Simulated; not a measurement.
How long does PBE0 take for C14H10O4Ru2?

C14H10O4Ru2 has 30 atoms, and is taken here with a charge of +1 and with spin multiplicity 2. A run at the PBE0-D4/def2-TZVP level (698 basis functions) needed 12 s, on one NVIDIA H100 GPU and 2 threads of an AMD EPYC 7R13 (Zen 3).

Neighbour distances include: Ru–Ru 2.72 Å, Ru–C 1.85 to 2.32 Å, C–O 1.17 to 1.19 Å, C–C 1.43 to 1.45 Å. Single points, run with an electronic-structure code. Settings: def2-TZVP (698 functions); unrestricted; no search from other starts; density fitting; core potential. Each run used one NVIDIA H100 GPU and 2 threads of an AMD EPYC 7R13 (Zen 3).

Method   Energy (hartree)  Wall time  Notes
PBE-D4   −1029.68543       6.0 s      started from an earlier run
HF       −1023.77039       7.0 s      started from an earlier run
PBE0-D4  −1029.56328       12 s

No ratio to PBE-D4 is drawn for PBE0-D4, since the runs differ in settings.

The PBE0-D4 run was launched with:
    dft run in.yaml --threads 2 --pin off --events-out ev --progress --plain --max-ram 31744MiB --backend cuda --devices 0, --max-vram 18GiB

Each time is the wall time of a single run on a shared host, where other jobs can slow it. Other jobs may have used the GPU too. The program was a development build of December 2026, and later builds may differ in speed. The results hold for the settings shown, and need not be converged.
